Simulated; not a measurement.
# How long does CCSD(T) take for GaAlH2S?

GaAlH2S (SMILES [Al][S][GaH2]) has 5 atoms, and is taken here as neutral and with spin multiplicity 1. A run at the CCSD(T)/def2-TZVPP level (160 basis functions) finished in 24 s, on 2 threads of an Arm Neoverse V1.

Neighbour distances: Ga–S 2.19 Å, Al–S 2.26 Å, Ga–H 1.55 to 1.58 Å. Single points, run with an electronic-structure code. Hardware for each run: 2 threads of an Arm Neoverse V1.

| Method | Basis | Energy (hartree) | Correlation energy (hartree) | HOMO–LUMO gap (eV) | Dipole (D) | Wall time | Notes |
| --- | --- | --- | --- | --- | --- | --- | --- |
| PBE0 | def2-TZVPD (161 functions) | −2566.23487 | – | 4.65 | 1.01 | 4.5 s | also forces |
| CCSD(T) | def2-TZVPP (160 functions) | −2564.44326 | −0.51069 | – | – | 24 s | 19 frozen orbitals |

No ratio is drawn from the two times, since the runs differ in settings.

The CCSD(T)/def2-TZVPP run was launched with `dft run input.yaml --threads 2 --pin off --max-ram 4350MiB --events-out events.jsonl --progress --plain --runs-dir runs`.

Each time is the wall time of a single run on a host shared with other jobs, which makes it rough. The times of the program are those of a development build of December 2026. Unless noted, its times include a search for a lower state from other starts. The results hold for the settings shown, and need not be converged.
